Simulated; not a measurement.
# Timings for CH6ClInSn: r²SCAN, CCSD(T) and more

CH6ClInSn has 10 atoms, and is taken here as neutral and with spin multiplicity 1. A run at the CCSD(T)/def2-SVP level (114 basis functions) needed 17 s, on 2 threads of an Intel Xeon Platinum 8488C (Sapphire Rapids). Every run below took under a minute.

Neighbour distances include: In–Sn 3.35 Å, Sn–Cl 2.65 Å, In–Cl 2.61 Å, In–C 2.16 Å. Single points, run with an electronic-structure code. Settings: core potential. Each one ran with 2 threads of an Intel Xeon Platinum 8488C (Sapphire Rapids).
- PBE0 (def2-TZVPD, 249 functions; also forces): 13 s; energy −906.22185 hartree, HOMO–LUMO gap 5.05 eV, dipole 1.85 D
- MP2 (def2-TZVPP, 257 functions; 14 frozen orbitals): 9.6 s; energy −904.48428 hartree, correlation energy −0.99757 hartree
- CCSD(T) (def2-SVP, 114 functions; 14 frozen orbitals): 17 s; energy −903.82980 hartree, correlation energy −0.55886 hartree

No ratio to PBE0/def2-TZVPD is drawn for MP2/def2-TZVPP or CCSD(T)/def2-SVP, since the runs differ in settings.

Another geometry was used too. Neighbour distances include: In–Sn 3.36 Å, Sn–Cl 2.52 Å, In–Cl 2.49 Å, In–C 2.20 Å. Single point, computed with an electronic-structure code. Settings: def2-SVP (114 functions); no search from other starts; core potential. r²SCAN-D4 took 2.4 s on 2 threads of an Intel Xeon Platinum 8488C (Sapphire Rapids). Result: energy −906.29191 hartree, HOMO–LUMO gap 3.73 eV.

The CCSD(T)/def2-SVP run was launched with `dft run input.yaml --threads 2 --pin off --max-ram 4350MiB --events-out events.jsonl --progress --plain --runs-dir runs`.

Times are wall-clock times, each measured once on a shared host, where other jobs can slow it. The times of the program are those of a development build of December 2026. Unless noted, its times include a search for a lower state from other starts. The results hold for the settings shown, and need not be converged.
